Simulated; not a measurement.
# The cost of calculations on K7Ta8AlO24

The system is a supercell of composition K7Ta8AlO24. A run at the HSE06 level (40 atoms, 1×1×1 shifted k mesh) needed 72 s, on 7 threads of an Arm Neoverse V2. Every run below took under five minutes.

Cell: 40 atoms, edges of 7.971 Å, angles of 90°, 12.66 Å³ per atom. Single point with forces, populations and analysis of states, computed with an electronic-structure code. Settings: plane waves to 420 eV with PAW; a 1×1×1 shifted k mesh; no spin polarisation; symmetry off. HSE06 took 72 s on 7 threads of an Arm Neoverse V2. Result: gap 2.24 eV, largest force 0.050 eV/Å.

Starting cell: 40 atoms, edges of 7.971 Å, angles of 90°, 12.66 Å³ per atom. Its atoms' positions may differ from those above. Relaxation of the atoms, run with an electronic-structure code. Further output: populations. Settings: plane waves to 420 eV with PAW; a 1×1×1 shifted k mesh; no spin polarisation; symmetry off. PBEsol took 19 s on 7 threads of an Arm Neoverse V2. Result: gap 1.29 eV.

The HSE06 run was launched with `dft run in.yaml --threads 7 --pin off --max-ram 13300MiB --runs-dir r --events-out ev --progress --plain`.

Each time is the wall time of a single run on a host shared with other jobs, which makes it rough. The program was a development build of December 2026, and later builds may differ in speed. Gaps lie between the cell's highest filled and lowest empty level on the k mesh. The 1×1×1 mesh is coarse, and a denser one would cost more. Results belong to these settings; their convergence is not shown here.
